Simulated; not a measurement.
CHGaGe at 11 levels of theory: results, times and hardware

CHGaGe has 4 atoms, and is taken here with a charge of +1 and with spin multiplicity 2. A run at the CCSD/6-31G level (69 basis functions) finished in 70 s, on 1 thread of an Arm Neoverse N1. Every run below took under five minutes.

Neighbour distances: Ga–Ge 3.01 Å, Ge–C 1.77 Å, Ga–C 1.77 Å, Ga–H 1.54 Å. Single points, run with an electronic-structure code. Hardware for each run: 1 thread of an Arm Neoverse N1.

Method          Basis                   Energy (hartree)  Correlation energy (hartree)  Wall time  Notes
PBE             cc-pVDZ (73 functions)  −4039.44836       –                             21 s       unrestricted
r²SCAN          cc-pVDZ (73 functions)  −4040.05126       –                             64 s       unrestricted; also forces
HF              cc-pVDZ (73 functions)  −4036.64237       –                             40 s       unrestricted
B3LYP           cc-pVDZ (73 functions)  −4040.19702       –                             28 s       unrestricted
r²SCAN0         cc-pVDZ (73 functions)  −4040.00006       –                             57 s       unrestricted
ωB97M-V         cc-pVDZ (73 functions)  −4039.87129       –                             4.2 min    unrestricted; also forces
PBE-QIDH        cc-pVDZ (73 functions)  −4038.72784       –                             94 s       29 frozen orbitals; unrestricted
MP2             cc-pVDZ (73 functions)  −4036.85092       −0.20855                      41 s       29 frozen orbitals; unrestricted
RPA@PBE         cc-pVDZ (73 functions)  −4036.99484       −0.41003                      34 s       29 frozen orbitals; unrestricted
SC-NEVPT2(7,5)  STO-3G (42 functions)   −3990.58010       –                             61 s       frozen core; restricted open-shell; also forces
CCSD            6-31G (69 functions)    −4036.19329       −0.17107                      70 s       29 frozen orbitals; unrestricted; density fitting

No ratio to PBE/cc-pVDZ is drawn for the higher levels, because of different settings or searches for a lower state. ⟨S²⟩ of the unrestricted determinant reaches 0.95, against 0.75 for a pure spin state. The T1 diagnostic reaches 0.065, so coupled cluster is less dependable here than usual.

The CCSD/6-31G run was launched with:
    dft run in.yaml --threads 1 --pin off --events-out ev --progress --plain --max-ram 2393MiB

Each time is the wall time of a single run on a shared host, where other jobs can slow it. The times of the program are those of a development build of December 2026. Unless noted, its times include a search for a lower state from other starts. The results hold for the settings shown, and need not be converged.
